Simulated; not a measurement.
# C4H8N2Si at 2 levels of theory: results, times and hardware

C4H8N2Si (SMILES NC1=C[SiH2]C=C1N) has 15 atoms, and is taken here as neutral and with spin multiplicity 1. A run at the r²SCAN-D4/def2-SVP level (142 basis functions) took 1.2 s, on 2 threads of an AMD EPYC 9R45 (Zen 5). Every run below took under ten seconds.

Neighbour distances include: Si–C 1.87 Å, C–N 1.39 Å, C–C 1.34 to 1.48 Å, Si–H 1.47 Å. Single points, run with an electronic-structure code. Each one ran with 2 threads of an AMD EPYC 9R45 (Zen 5).

| Method | Basis | Energy (hartree) | HOMO–LUMO gap (eV) | Wall time | Notes |
| --- | --- | --- | --- | --- | --- |
| r²SCAN-D4 | def2-SVP (142 functions) | −555.74950 | 3.33 | 1.2 s | no search from other starts |
| HF | STO-3G (47 functions) | −547.30163 | – | 0.16 s |  |

No cost ratio is given, since the runs differ in settings.

The r²SCAN-D4/def2-SVP run was launched with `dft run input.yaml --threads 2 --pin off --max-ram 5220MiB --events-out events.jsonl --progress --plain --runs-dir runs`.

Times are wall-clock times, each measured once on a shared host, where other jobs can slow it. The program was a development build of December 2026, and later builds may differ in speed. Unless noted, its times include a search for a lower state from other starts. The results hold for the settings shown, and need not be converged.
